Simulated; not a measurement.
# How long does r²SCAN take for RbBeLuF6?

The system is a crystal of composition RbBeLuF6. A run at the r²SCAN level (18 atoms, 4×4×3 k mesh) needed 78 s, on 1 thread of an Intel Xeon Platinum 8259CL (Cascade Lake). Every run below took under five minutes.

Cell: 18 atoms, space group P2_1/m, edges of 6.500, 5.780 and 7.092 Å, angles of 90°, 113.7° and 90°, 13.55 Å³ per atom. Single points with forces, stress, populations and field gradients, computed with an electronic-structure code. Settings: a 4×4×3 k mesh; no spin polarisation. Hardware for each run: 1 thread of an Intel Xeon Platinum 8259CL (Cascade Lake).

| Method | Basis | Gap (eV) | Pressure (GPa) | Largest force (eV/Å) | Wall time | Notes |
| --- | --- | --- | --- | --- | --- | --- |
| PBE | PAW, 420 eV | 7.32 | 2.0 | 0.344 | 43 s | also fields on a grid |
| r²SCAN | PAW, 500 eV | 7.85 | −1.8 | 0.377 | 78 s |  |

No cost ratio is given, since the runs differ in settings.

The r²SCAN run was launched with `dft run input.yaml --threads 1 --pin off --max-ram 2560MiB --backend cpu --events-out ev --progress --plain --runs-dir out`.

Times are wall-clock times, each measured once on a shared host, where other jobs can slow it. The times of the program are those of a development build of December 2026. Gaps are read on the k mesh, which can miss the band edges. The results hold for the settings shown, and need not be converged.
